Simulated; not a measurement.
# What r²SCAN and CCSD(T) cost for C5H2N2

C5H2N2 (SMILES N#CC#CCC#N) has 9 atoms, and is taken here as neutral and with spin multiplicity 1. A run at the CCSD(T)/def2-SVP level (108 basis functions) finished in 11 s, on 2 threads of an Intel Xeon at 2.7 GHz. Every run below took under a minute.

Neighbour distances: C–N 1.16 Å, C–C 1.21 to 1.46 Å, C–H 1.10 Å. Single points, computed with an electronic-structure code. Each one ran with 2 threads of an Intel Xeon at 2.7 GHz.
- MP2 (def2-TZVPP, 245 functions; 7 frozen orbitals): 6.3 s; energy −300.54921 hartree, correlation energy −1.12868 hartree
- CCSD(T) (def2-SVP, 108 functions; 7 frozen orbitals): 11 s; energy −300.07753 hartree, correlation energy −0.99987 hartree

No ratio is drawn from the two times, since the runs differ in settings.

Another geometry was used too. Neighbour distances: C–N 1.14 to 1.15 Å, C–C 1.21 to 1.45 Å, C–H 1.10 Å. Single point, run with an electronic-structure code. Settings: def2-SVP (108 functions); no search from other starts. r²SCAN-D4 took 1.3 s on 2 threads of an Intel Xeon at 2.7 GHz. Result: energy −300.71894 hartree.

The CCSD(T)/def2-SVP run was launched with `dft run input.yaml --threads 2 --pin off --max-ram 4350MiB --events-out events.jsonl --progress --plain --runs-dir runs`.

Each time is the wall time of a single run on a host shared with other jobs, which makes it rough. The program was a development build of December 2026, and later builds may differ in speed. Unless noted, its times include a search for a lower state from other starts. Results belong to these settings; their convergence is not shown here.
